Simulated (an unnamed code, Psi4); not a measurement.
TiCl4: results and run times by method

TiCl4 has 5 atoms, and is taken here with a charge of +1 and with spin multiplicity 2.

Neighbour distances: Ti–Cl 2.17 Å. Single points, run with the unnamed code. Settings: def2-TZVP (193 functions); unrestricted; no search from other starts; started from an earlier run. Each one ran with 2 threads of an Intel Xeon 6975P-C (Granite Rapids).

Method     Energy (hartree)  Wall time  Notes
PBE-D4     −2689.25740       6.0 s
r²SCAN-D4  −2690.06009       23 s
BHLYP-D4   −2690.12505       38 s
PBE0-D4    −2689.37545       25 s
ωB97X-V    −2689.74738       69 s
B2PLYP     −2689.48696       29 s       25 frozen orbitals

No ratio to PBE-D4 is drawn for the higher levels, because of a start from an earlier run.

Another geometry was used too. Neighbour distances: Ti–Cl 2.16 Å. Single point, computed with Psi4 1.11. Settings: 6-31G* (115 functions); unrestricted; density fitting; density fitting for correlation; Cartesian functions. MP2 (29 frozen orbitals) result: energy −2686.73438 hartree, correlation energy −0.65319 hartree.

⟨S²⟩ of the unrestricted determinant reaches 1.05, against 0.75 for a pure spin state.

The MP2/6-31G* run was launched with:
    psi4 -i input.dat -o output.dat -n 1

Each time is the wall time of a single run on a shared host, where other jobs can slow it. The unnamed code was a development build of December 2026, and later builds may differ in speed. Results belong to these settings; their convergence is not shown here.
